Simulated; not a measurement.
# Timings for Pb8Te9: PBE, PBE0 and more

Pb8Te9 has 17 atoms, and is taken here with a charge of −1 and with spin multiplicity 2. A run at the PBE0-D4/def2-SVP level (442 basis functions) needed 13 s, on one NVIDIA H100 GPU and 2 threads of an AMD EPYC 7R13 (Zen 3), building on an earlier run. Every run below took under a minute.

Neighbour distances: Pb–Pb 3.41 to 3.55 Å, Pb–Te 2.94 to 3.39 Å, Te–Te 3.08 to 3.15 Å. Single points, run with an electronic-structure code. Settings: def2-SVP (442 functions); unrestricted; density fitting; core potential; started from an earlier run. Each one ran with one NVIDIA H100 GPU and 2 threads of an AMD EPYC 7R13 (Zen 3).
- PBE-D4: 36 s; energy −3956.46199 hartree
- r²SCAN-D4 (no search from other starts): 14 s; energy −3957.84962 hartree
- PBE0-D4 (no search from other starts): 13 s; energy −3956.33954 hartree
- ωB97X-V (no search from other starts): 38 s; energy −3955.67161 hartree

No ratio to PBE-D4 is drawn for r²SCAN-D4, PBE0-D4 or ωB97X-V, since the runs differ in settings.

The PBE0-D4 run was launched with `dft run in.yaml --threads 2 --pin off --events-out ev --progress --plain --max-ram 32768MiB --backend cuda --devices 0, --max-vram 18GiB`.

Each time is the wall time of a single run on a host shared with other jobs, which makes it rough. Other jobs may have used the GPU too. The program was a development build of December 2026, and later builds may differ in speed. Unless noted, its times include a search for a lower state from other starts. Results belong to these settings; their convergence is not shown here.
